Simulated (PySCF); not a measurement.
# How long does PBE0 take for C3H9AsGe?

C3H9AsGe (SMILES C=[C](C)[GeH2][AsH2]) has 14 atoms, and is taken here as neutral and with spin multiplicity 1. A TDDFT calculation at the PBE0/def2-SVPD level (208 basis functions) finished in 39 s in PySCF, on 1 thread of an Intel Xeon Platinum 8259CL (Cascade Lake).

Neighbour distances include: Ge–As 2.39 Å, Ge–C 1.97 Å, C–C 1.32 to 1.50 Å, As–H 1.50 Å. TDDFT calculations with polarisability, computed with PySCF 2.14.0 (with in-house routines). Settings: def2-SVPD (208 functions); density fitting. Each one ran with 1 thread of an Intel Xeon Platinum 8259CL (Cascade Lake).
- BLYP (1 singlet): 49 s; lowest singlet excitation 5.46 eV, HOMO–LUMO gap 5.04 eV
- PBE0 (6 singlets and 2 triplets): 39 s; lowest singlet excitation 6.22 eV, HOMO–LUMO gap 7.03 eV

No ratio is drawn from the two times, since the runs differ in settings.

Times are wall-clock times, each measured once on a shared host, where other jobs can slow it. Results belong to these settings; their convergence is not shown here.
